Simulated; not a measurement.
# AlBr2F: results and run times by method

AlBr2F has 4 atoms, and is taken here with a charge of +1 and with spin multiplicity 2. A run at the PBE0/def2-TZVPD level (197 basis functions) took 44 s, on 2 threads of an Arm Neoverse V1. Every run below took under a minute.

Neighbour distances: Al–Br 2.22 Å, Al–F 1.63 Å. Single point, run with an electronic-structure code. Settings: aug-cc-pVTZ (214 functions); unrestricted. B3LYP5 took 27 s on 4 threads of an Intel Xeon Platinum 8259CL (Cascade Lake). Result: energy −5490.25580 hartree.

Another geometry was used too. Neighbour distances: Al–Br 2.22 Å, Al–F 1.65 Å. Single point, computed with an electronic-structure code. Settings: def2-TZVPD (197 functions); unrestricted. PBE0 took 44 s on 2 threads of an Arm Neoverse V1. Result: energy −5489.64607 hartree.

The PBE0/def2-TZVPD run was launched with `dft run input.yaml --threads 2 --pin off --max-ram 5220MiB --events-out events.jsonl --progress --plain --runs-dir runs`.

Each time is the wall time of a single run on a shared host, where other jobs can slow it. The times of the program are those of a development build of December 2026. Unless noted, its times include a search for a lower state from other starts. The results hold for the settings shown, and need not be converged.
